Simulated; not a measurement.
# What HF and r²SCAN cost for C4H8GeO2

C4H8GeO2 (SMILES O=CC1C[O][GeH2][CH2]1) has 15 atoms, and is taken here as neutral and with spin multiplicity 1. A run at the r²SCAN-D4/def2-SVP level (156 basis functions) needed 2.5 s, on 4 threads of an Arm Neoverse V1. Every run below took under ten seconds.

Neighbour distances include: Ge–O 1.78 Å, Ge–C 1.99 Å, C–O 1.20 to 1.40 Å, C–C 1.50 to 1.54 Å. Single points, run with an electronic-structure code. Hardware for each run: 4 threads of an Arm Neoverse V1.
- r²SCAN-D4 (def2-SVP, 156 functions; no search from other starts): 2.5 s; energy −2384.01538 hartree
- HF (STO-3G, 56 functions): 0.30 s; energy −2353.73984 hartree

No ratio is drawn from the two times, since the runs differ in settings.

The r²SCAN-D4/def2-SVP run was launched with `dft run input.yaml --threads 4 --pin off --max-ram 7830MiB --events-out events.jsonl --progress --plain --runs-dir runs`.

Each time is the wall time of a single run on a host shared with other jobs, which makes it rough. The times of the program are those of a development build of December 2026. Unless noted, its times include a search for a lower state from other starts. The results hold for the settings shown, and need not be converged.
